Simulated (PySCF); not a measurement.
# How long does PBE0 take for C4H10B2F2O?

C4H10B2F2O (SMILES [BH3-][O+]1CCCC1B(F)F) has 19 atoms, and is taken here as neutral and with spin multiplicity 1. An NMR calculation at the PBE0/pcSseg-1 level (203 basis functions) finished in 34 s in PySCF, on 1 thread of an Arm Neoverse V1.

Neighbour distances include: C–O 1.43 to 1.45 Å, B–F 1.34 Å, B–O 1.56 Å, C–C 1.51 to 1.55 Å. NMR calculations, run with PySCF 2.14.0 (with in-house routines). Settings: pcSseg-1 (203 functions); density fitting. Hardware for each run: 1 thread of an Arm Neoverse V1.
- KT2: 50 s; mean C shielding 128.3 ppm, mean H shielding 28.28 ppm, HOMO–LUMO gap 5.98 eV
- PBE0 (continuum solvent, chloroform): 34 s; mean C shielding 130.3 ppm, mean H shielding 28.40 ppm, HOMO–LUMO gap 8.49 eV

No ratio is drawn from the two times, since the runs differ in settings.

Times are wall-clock times, each measured once on a shared host, where other jobs can slow it. The results hold for the settings shown, and need not be converged.
